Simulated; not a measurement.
The cost of calculations on C5H6BrCl

C5H6BrCl (SMILES CC1=CC(Br)C1Cl) has 13 atoms, and is taken here as neutral and with spin multiplicity 1. A run at the CCSD(T)/def2-SVP level (150 basis functions) needed 12 s, on 4 threads of an Intel Xeon 6975P-C (Granite Rapids). Every run below took under a minute.

Neighbour distances: C–Br 1.97 Å, C–Cl 1.80 Å, C–C 1.35 to 1.55 Å, C–H 1.09 to 1.10 Å. Single points, computed with an electronic-structure code. Hardware for each run: 4 threads of an Intel Xeon 6975P-C (Granite Rapids).

Method   Basis                       Energy (hartree)  Correlation energy (hartree)  Wall time  Notes
MP2      def2-TZVPP (329 functions)  −3226.06657       −1.28395                      6.0 s      19 frozen orbitals
CCSD(T)  def2-SVP (150 functions)    −3225.22635       −1.13048                      12 s       19 frozen orbitals

No cost ratio is given, since the runs differ in settings.

Another geometry was used too. Neighbour distances: C–Br 1.96 Å, C–Cl 1.78 Å, C–C 1.34 to 1.55 Å, C–H 1.07 to 1.09 Å. Single point, computed with an electronic-structure code. Settings: def2-SVP (150 functions); no search from other starts. r²SCAN-D4 took 1.2 s on 4 threads of an Intel Xeon 6975P-C (Granite Rapids). Result: energy −3227.70491 hartree.

The CCSD(T)/def2-SVP run was launched with:
    dft run input.yaml --threads 4 --pin off --max-ram 7830MiB --events-out events.jsonl --progress --plain --runs-dir runs

Each time is the wall time of a single run on a host shared with other jobs, which makes it rough. The times of the program are those of a development build of December 2026. Unless noted, its times include a search for a lower state from other starts. The results hold for the settings shown, and need not be converged.
